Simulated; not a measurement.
# Timings for C6H7OP: r²SCAN, CCSD(T) and more

C6H7OP (SMILES COc1cccpc1) has 15 atoms, and is taken here as neutral and with spin multiplicity 1. A run at the CCSD(T)/def2-SVP level (151 basis functions) took 41 s, on 4 threads of an Arm Neoverse V1. Every run below took under a minute.

Neighbour distances: C–P 1.73 to 1.74 Å, C–O 1.36 to 1.41 Å, C–C 1.39 to 1.41 Å, C–H 1.09 to 1.10 Å. Single points, run with an electronic-structure code. Each one ran with 4 threads of an Arm Neoverse V1.

| Method | Basis | Energy (hartree) | Correlation energy (hartree) | HOMO–LUMO gap (eV) | Dipole (D) | Wall time | Notes |
| --- | --- | --- | --- | --- | --- | --- | --- |
| PBE0 | def2-SVPD (223 functions) | −648.60464 | – | 5.25 | 1.61 | 6.9 s | also forces |
| MP2 | def2-TZVPP (357 functions) | −648.32176 | −1.34297 | – | – | 13 s | 12 frozen orbitals |
| CCSD(T) | def2-SVP (151 functions) | −647.70768 | −1.19089 | – | – | 41 s | 12 frozen orbitals |

No ratio to PBE0/def2-SVPD is drawn for MP2/def2-TZVPP or CCSD(T)/def2-SVP, since the runs differ in settings.

Another geometry was used too. Neighbour distances: C–P 1.73 Å, C–O 1.36 to 1.41 Å, C–C 1.38 to 1.40 Å, C–H 1.08 to 1.10 Å. Single point, computed with an electronic-structure code. Settings: def2-SVP (151 functions); no search from other starts. r²SCAN-D4 took 2.2 s on 4 threads of an Arm Neoverse V1. Result: energy −648.87330 hartree.

The CCSD(T)/def2-SVP run was launched with `dft run input.yaml --threads 4 --pin off --max-ram 7830MiB --events-out events.jsonl --progress --plain --runs-dir runs`.

Times are wall-clock times, each measured once on a host shared with other jobs, which makes it rough. The times of the program are those of a development build of December 2026. Unless noted, its times include a search for a lower state from other starts. The results hold for the settings shown, and need not be converged.
